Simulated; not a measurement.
# C3H6FGa: results and run times by method

C3H6FGa has 11 atoms, and is taken here as neutral and with spin multiplicity 1. A geometry optimisation at the B3LYP/def2-SVP level (118 basis functions) finished in 58 s, on 2 threads of an Arm Neoverse V2. Every run below took under a minute.

Neighbour distances at the start: Ga–F 1.76 Å, C–C 1.45 to 1.50 Å, Ga–H 1.77 Å, C–H 1.09 to 1.15 Å. Geometry optimisations, run with an electronic-structure code. Settings: def2-SVP (118 functions).

| Method | Energy (hartree) | Dipole (D) | Wall time | Hardware |
| --- | --- | --- | --- | --- |
| PBE-D4 | −2141.68421 | 2.16 | 28 s | 4 threads, Arm Neoverse V1 |
| B3LYP | −2142.27428 | 2.13 | 58 s | 2 threads, Arm Neoverse V2 |

No ratio is drawn from the two times, since the runs differ in hardware and settings.

The B3LYP run was launched with `dft run input.yaml --threads 2 --pin off --max-ram 3072MiB --backend cpu --events-out ev --progress --plain --runs-dir out`.

Times are wall-clock times, each measured once on a host shared with other jobs, which makes it rough. The program was a development build of December 2026, and later builds may differ in speed. Unless noted, its times include a search for a lower state from other starts. Results belong to these settings; their convergence is not shown here.
